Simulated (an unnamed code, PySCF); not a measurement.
# CaHO: results and run times by method

CaHO (SMILES [OH][Ca+]) has 3 atoms, and is taken here with a charge of +1 and with spin multiplicity 1. An NMR calculation at the PBE0/pcSseg-1 level (60 basis functions) finished in PySCF, on 1 thread of an Arm Neoverse V1.

Neighbour distances: Ca–O 1.89 Å, O–H 0.95 Å. Single points, run with the unnamed code. Each one ran with 2 threads of an Intel Xeon Platinum 8259CL (Cascade Lake).

| Method | Basis | Energy (hartree) | Wall time | Notes |
| --- | --- | --- | --- | --- |
| LDA | def2-TZVPP | −750.89395 | 1.1 s |  |
| PBE-D4 | def2-TZVPP | −752.97907 | 1.2 s |  |
| r²SCAN-D4 | def2-TZVPP | −753.20795 | 2.1 s |  |
| B3LYP-D4 | def2-TZVPP | −753.29685 | 1.6 s |  |
| PBE0-D4 | def2-SVP (43 functions) | −752.84344 | 1.3 s |  |
| ωB97M-V | def2-TZVPP | −753.22436 | 5.1 s |  |
| B2PLYP | def2-TZVPP | −753.07929 | 4.0 s | 6 frozen orbitals |

No ratio to PBE-D4/def2-TZVPP is drawn for the higher levels, because of different settings or possibly different loads on the hosts.

Another geometry was used too. Neighbour distances: Ca–O 1.89 Å, O–H 0.96 Å. NMR calculations, run with PySCF 2.14.0 (with in-house routines). Settings: density fitting. Each run used 1 thread of an Arm Neoverse V1.

| Method | Basis | Mean H shielding (ppm) | HOMO–LUMO gap (eV) | Notes |
| --- | --- | --- | --- | --- |
| KT2 | pcSseg-2 (100 functions) | 29.89 | 4.46 |  |
| PBE0 | pcSseg-1 (60 functions) | 30.21 | 7.14 | continuum solvent, water |

The B2PLYP/def2-TZVPP run was launched with `dft run input.yaml --threads 2 --pin off --max-ram 5120MiB --backend cpu --events-out ev --progress --plain --runs-dir out`.

Each time is the wall time of a single run on a shared host, where other jobs can slow it. The times of the unnamed code are those of a development build of December 2026. Unless noted, its times include a search for a lower state from other starts. Results belong to these settings; their convergence is not shown here.
